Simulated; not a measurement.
# The cost of calculations on CH5BF

CH5BF has 8 atoms, and is taken here as neutral and with spin multiplicity 2. A geometry optimisation at the PBE0/6-31G* level (55 basis functions) finished in 8.9 s, on 1 thread of an Arm Neoverse V2. Every run below took under ten seconds.

Neighbour distances at the start: B–F 1.31 Å, C–H 1.09 to 1.11 Å, B–H 1.21 Å. No bond of normal length joins BHF and CH4, which come within 2.40 Å. Geometry optimisation, run with an electronic-structure code. Settings: 6-31G* (55 functions); unrestricted. PBE0 took 8.9 s on 1 thread of an Arm Neoverse V2. Result: energy −165.57001 hartree, dipole 0.52 D.

Neighbour distances at the start: B–F 1.32 Å, C–H 1.10 to 1.11 Å, B–H 1.22 Å. No bond of normal length joins BHF and CH4, which come within 2.40 Å. Geometry optimisation, computed with an electronic-structure code. Settings: 6-31G* (55 functions); unrestricted. PBE took 6.9 s on 1 thread of an Arm Neoverse V1. Result: energy −165.54968 hartree, dipole 0.58 D.

The PBE0 run was launched with `dft run input.yaml --threads 1 --pin off --max-ram 2048MiB --backend cpu --events-out ev --progress --plain --runs-dir out`.

Each time is the wall time of a single run on a host shared with other jobs, which makes it rough. The times of the program are those of a development build of December 2026. Unless noted, its times include a search for a lower state from other starts. Results belong to these settings; their convergence is not shown here.
